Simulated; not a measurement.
# What LDA and CCSD(T) cost for CH6Al2O2Si

CH6Al2O2Si (SMILES C[SiH](O)[Al]1[O][AlH]1) has 12 atoms, and is taken here as neutral and with spin multiplicity 1. A run at the CCSD(T)/def2-TZVPP level (303 basis functions) took 19 min, on 4 threads of an Arm Neoverse V1.

Neighbour distances include: Al–Si 2.47 Å, Al–Al 2.37 Å, Si–O 1.66 Å, Al–O 1.73 to 1.74 Å. Single points, run with an electronic-structure code. Each one ran with 4 threads of an Arm Neoverse V1.

| Method | Basis | Energy (hartree) | Correlation energy (hartree) | HOMO–LUMO gap (eV) | Dipole (D) | Wall time | Notes |
| --- | --- | --- | --- | --- | --- | --- | --- |
| LDA | def2-TZVPP (303 functions) | −962.00627 | – | 2.08 | – | 2.3 s |  |
| revPBE-D4 | def2-TZVPP (303 functions) | −966.52241 | – | 2.18 | – | 3.7 s |  |
| B97M-V | def2-TZVPP (303 functions) | −966.49404 | – | 2.37 | – | 17 s |  |
| r²SCAN-D4 | def2-TZVPP (303 functions) | −966.55257 | – | 2.43 | 2.24 | 9.0 s | also forces |
| BHLYP-D4 | def2-TZVPP (303 functions) | −966.64225 | – | 5.39 | – | 6.5 s |  |
| HSE06-D4 | def2-TZVPP (303 functions) | −966.14485 | – | 3.03 | – | 6.5 s |  |
| PBE0-D4 | def2-TZVPP (303 functions) | −966.17303 | – | 3.78 | – | 6.5 s |  |
| PBE-QIDH | def2-TZVPP (303 functions) | −965.87575 | – | – | – | 12 s | 18 frozen orbitals |
| MP2 | def2-QZVPP (561 functions) | −965.08362 | −0.98706 | – | – | 46 s | 18 frozen orbitals |
| RPA@PBE | def2-TZVPP (303 functions) | −965.50604 | −1.52231 | – | – | 13 s | 18 frozen orbitals |
| CCSD(T) | def2-TZVPP (303 functions) | −965.06314 | −0.99901 | – | – | 19 min | 18 frozen orbitals |

At the same numerical settings on the same kind of machine, PBE-QIDH/def2-TZVPP took about 5.0 times as long as LDA/def2-TZVPP, RPA@PBE/def2-TZVPP about 5.6 times and CCSD(T)/def2-TZVPP about 490 times. No ratio to LDA/def2-TZVPP is drawn for r²SCAN-D4/def2-TZVPP or MP2/def2-QZVPP, since the runs differ in settings.

The CCSD(T)/def2-TZVPP run was launched with `dft run in.yaml --threads 4 --pin off --events-out ev --progress --plain --max-ram 10444MiB`.

Each time is the wall time of a single run on a host shared with other jobs, which makes it rough. The times of the program are those of a development build of December 2026. Unless noted, its times include a search for a lower state from other starts. The results hold for the settings shown, and need not be converged.
